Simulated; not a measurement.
# How long does CCSD(T) take for SiH4ClF?

SiH4ClF has 7 atoms, and is taken here as neutral and with spin multiplicity 1. A run at the CCSD(T)/def2-TZVPP level (171 basis functions) needed 26 s, on 2 threads of an Arm Neoverse V1. Every run below took under a minute.

Neighbour distances: Si–Cl 2.08 Å, Si–H 1.48 Å, F–H 0.93 Å. No bond of normal length joins SiH3Cl and HF, which come within 2.25 Å. The geometry need not be a minimum. Single points, run with an electronic-structure code. Hardware for each run: 2 threads of an Arm Neoverse V1.

| Method | Basis | Energy (hartree) | Correlation energy (hartree) | HOMO–LUMO gap (eV) | Wall time | Notes |
| --- | --- | --- | --- | --- | --- | --- |
| LDA | def2-TZVPP (171 functions) | −848.72172 | – | – | 0.85 s |  |
| PBE-D4 | def2-TZVPP (171 functions) | −851.61247 | – | – | 1.5 s |  |
| B97M-V | def2-TZVPP (171 functions) | −851.81890 | – | – | 6.0 s |  |
| r²SCAN-D4 | def2-TZVPP (171 functions) | −851.95122 | – | – | 2.9 s |  |
| HF | STO-3G (27 functions) | −840.54695 | – | – | 0.10 s |  |
| B3LYP-D4 | def2-TZVPP (171 functions) | −852.10223 | – | – | 2.1 s |  |
| PBE0-D4 | def2-TZVPP (171 functions) | −851.68220 | – | 9.00 | 2.2 s |  |
| ωB97M-V | def2-TZVPP (171 functions) | −851.96978 | – | – | 6.5 s |  |
| B2PLYP | def2-TZVPP (171 functions) | −851.74638 | – | – | 3.2 s | 11 frozen orbitals |
| MP2 | def2-QZVPP (317 functions) | −850.99286 | −0.65098 | – | 9.5 s | 11 frozen orbitals |
| RPA@PBE | def2-TZVPP (171 functions) | −851.26588 | −0.99049 | – | 3.1 s | 11 frozen orbitals |
| CCSD(T) | def2-TZVPP (171 functions) | −850.96933 | −0.65426 | – | 26 s | 11 frozen orbitals |

At the same numerical settings on the same kind of machine, B2PLYP/def2-TZVPP took about 2.1 times as long as PBE-D4/def2-TZVPP, RPA@PBE/def2-TZVPP about 2.0 times and CCSD(T)/def2-TZVPP about 17 times. No ratio to PBE-D4/def2-TZVPP is drawn for MP2/def2-QZVPP, since the runs differ in settings.

The CCSD(T)/def2-TZVPP run was launched with `dft run in.yaml --threads 2 --pin off --events-out ev --progress --plain --max-ram 4352MiB`.

Each time is the wall time of a single run on a shared host, where other jobs can slow it. The program was a development build of December 2026, and later builds may differ in speed. Unless noted, its times include a search for a lower state from other starts. The results hold for the settings shown, and need not be converged.
